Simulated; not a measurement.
C5CrO5: results and run times by method

C5CrO5 has 11 atoms, and is taken here with a charge of +1 and with spin multiplicity 2. A geometry optimisation at the PBE0/def2-TZVP level (355 basis functions) needed 7.9 min, on 16 threads of an AMD EPYC 7R43 (Zen 3). Every run below took under ten minutes.

Neighbour distances at the start: Cr–C 1.92 to 2.01 Å, C–O 1.09 to 1.15 Å. Geometry optimisations, computed with an electronic-structure code. Settings: unrestricted.

Method  Basis                      Energy (hartree)  Wall time  Hardware
PBE     def2-SVP (171 functions)   −1609.54373       91 s       16 threads, Intel Xeon at 2.5 GHz (Skylake/Cascade Lake)
PBE0    def2-TZVP (355 functions)  −1610.28953       7.9 min    16 threads, AMD EPYC 7R43 (Zen 3)

No ratio is drawn from the two times, since the runs differ in hardware and settings.

The PBE0/def2-TZVP run was launched with:
    dft run input.yaml --threads 16 --pin off --max-ram 49152MiB --backend cpu --events-out ev --progress --plain --runs-dir out

Each time is the wall time of a single run on a shared host, where other jobs can slow it. The times of the program are those of a development build of December 2026. Unless noted, its times include a search for a lower state from other starts. The results hold for the settings shown, and need not be converged.
